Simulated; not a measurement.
The cost of calculations on C6H18FN3Zr

C6H18FN3Zr has 29 atoms, and is taken here with a charge of +1 and with spin multiplicity 2. A run at the PBE-QIDH/def2-TZVP level (458 basis functions) needed 4.9 s, on one NVIDIA H100 GPU and 11 threads of an AMD EPYC 7R13 (Zen 3). Every run below took under a minute.

Neighbour distances include: Zr–F 1.95 Å, Zr–N 2.03 Å, Zr–C 2.94 to 2.95 Å, C–N 1.44 Å. Single points, computed with an electronic-structure code. Settings: unrestricted; core potential. Each run used one NVIDIA H100 GPU and 11 threads of an AMD EPYC 7R13 (Zen 3).

Method     Basis                       Energy (hartree)  Wall time  Notes
r²SCAN-D4  def2-mTZVP (277 functions)  −550.41376        10 s
PBE-QIDH   def2-TZVP (458 functions)   −549.94433        4.9 s      10 frozen orbitals

No ratio is drawn from the two times, since the runs differ in settings.

Another geometry was used too. Neighbour distances include: Zr–F 2.01 Å, Zr–N 1.99 to 2.02 Å, Zr–C 2.94 to 3.01 Å, C–N 1.38 to 1.53 Å. The geometry need not be a minimum. Single point with forces, run with an electronic-structure code. Settings: cc-pVTZ-DK (629 functions); unrestricted; no search from other starts. B3LYP5 took 6.5 s on one NVIDIA H100 GPU and 11 threads of an AMD EPYC 7R13 (Zen 3). Result: energy −4101.83569 hartree.

The PBE-QIDH/def2-TZVP run was launched with:
    dft run in.yaml --threads 11 --pin off --events-out ev --progress --plain --max-ram 110592MiB --backend cuda --devices 0, --max-vram 75GiB

Each time is the wall time of a single run on a shared host, where other jobs can slow it. The times of the program are those of a development build of December 2026. Unless noted, its times include a search for a lower state from other starts. The results hold for the settings shown, and need not be converged.
